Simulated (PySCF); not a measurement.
# How long does PBE0 take for C6H7N3?

C6H7N3 (SMILES CN(C)C=C(C#N)C#N) has 16 atoms, and is taken here as neutral and with spin multiplicity 1. An NMR calculation at the PBE0/pcSseg-1 level (188 basis functions) needed 24 s in PySCF, on 1 thread of an Arm Neoverse V1. Every run below took under a minute.

Neighbour distances: C–N 1.15 to 1.44 Å, C–C 1.37 to 1.41 Å, C–H 1.08 to 1.09 Å. NMR calculation, computed with PySCF 2.14.0 (with in-house routines). Settings: pcSseg-1 (188 functions); density fitting; continuum solvent, water. PBE0 took 24 s on 1 thread of an Arm Neoverse V1. Result: mean C shielding 94.4 ppm, mean H shielding 27.64 ppm, HOMO–LUMO gap 5.55 eV.

Neighbour distances: C–N 1.15 to 1.44 Å, C–C 1.37 to 1.41 Å, C–H 1.08 to 1.09 Å. NMR calculation, run with PySCF 2.14.0 (with in-house routines). Settings: pcSseg-1 (188 functions); density fitting; continuum solvent, dimethylsulfoxide. revPBE took 19 s on 1 thread of an Intel Xeon Platinum 8581C (Emerald Rapids). Result: mean C shielding 93.0 ppm, mean H shielding 27.74 ppm, HOMO–LUMO gap 3.64 eV.

Each time is the wall time of a single run on a shared host, where other jobs can slow it. The results hold for the settings shown, and need not be converged.
